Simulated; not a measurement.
# Timings for Si4H8F: PBE0, CCSD(T) and more

Si4H8F (SMILES [F+]1[SiH2][SiH2][SiH2][SiH2]1) has 13 atoms, and is taken here with a charge of +1 and with spin multiplicity 1. A run at the CCSD(T)/def2-SVP level (126 basis functions) took 15 s, on 2 threads of an Arm Neoverse V2. Every run below took under a minute.

Neighbour distances: Si–Si 2.36 to 2.37 Å, Si–F 1.82 Å, Si–H 1.48 Å. Single points, run with an electronic-structure code. Each one ran with 2 threads of an Arm Neoverse V2.

| Method | Basis | Energy (hartree) | Correlation energy (hartree) | HOMO–LUMO gap (eV) | Wall time | Notes |
| --- | --- | --- | --- | --- | --- | --- |
| PBE0 | def2-SVPD (183 functions) | −1261.38328 | – | 6.29 | 9.3 s | also forces |
| MP2 | def2-TZVPP (311 functions) | −1260.43898 | −0.71712 | – | 13 s | 21 frozen orbitals |
| CCSD(T) | def2-SVP (126 functions) | −1259.83746 | −0.65449 | – | 15 s | 21 frozen orbitals |

No ratio to PBE0/def2-SVPD is drawn for MP2/def2-TZVPP or CCSD(T)/def2-SVP, since the runs differ in settings.

The CCSD(T)/def2-SVP run was launched with `dft run input.yaml --threads 2 --pin off --max-ram 4350MiB --events-out events.jsonl --progress --plain --runs-dir runs`.

Times are wall-clock times, each measured once on a host shared with other jobs, which makes it rough. The program was a development build of December 2026, and later builds may differ in speed. Unless noted, its times include a search for a lower state from other starts. The results hold for the settings shown, and need not be converged.
